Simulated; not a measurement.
Timings for TiN4H8: PBE, PBE-QIDH and more

TiN4H8 has 13 atoms, and is taken here with a charge of −1 and with spin multiplicity 2. A run at the PBE-QIDH/cc-pVTZ-DK level (300 basis functions) needed 36 s, on one NVIDIA H100 GPU and 2 threads of an AMD EPYC 7R13 (Zen 3).

Neighbour distances: Ti–N 1.88 Å, N–H 1.02 Å. Single points, computed with an electronic-structure code. Settings: def2-TZVPD (268 functions); unrestricted; no search from other starts. Each one ran with 4 threads of an Arm Neoverse V1.

Method   Energy (hartree)  Wall time  Notes
PBE-D4   −1073.03146       22 s       started from an earlier run
PBE0-D4  −1073.03355       60 s
ωB97M-V  −1073.32925       2.3 min    started from an earlier run

No ratio to PBE-D4 is drawn for PBE0-D4 or ωB97M-V, because of different settings or a start from an earlier run. The highest filled level lies above zero in at least one run, where the extra charge is then held only by the finite basis.

Another geometry was used too. Neighbour distances: Ti–N 1.89 Å, N–H 1.01 Å. Single point, computed with an electronic-structure code. Settings: cc-pVTZ-DK (300 functions); unrestricted. PBE-QIDH (9 frozen orbitals) took 36 s on one NVIDIA H100 GPU and 2 threads of an AMD EPYC 7R13 (Zen 3). Result: energy −1077.35967 hartree.

The PBE-QIDH/cc-pVTZ-DK run was launched with:
    dft run in.yaml --threads 2 --pin off --events-out ev --progress --plain --max-ram 22528MiB --backend cuda --devices 0, --max-vram 18GiB

Times are wall-clock times, each measured once on a shared host, where other jobs can slow it. Other jobs may have used the GPU too. The program was a development build of December 2026, and later builds may differ in speed. Unless noted, its times include a search for a lower state from other starts. Results belong to these settings; their convergence is not shown here.
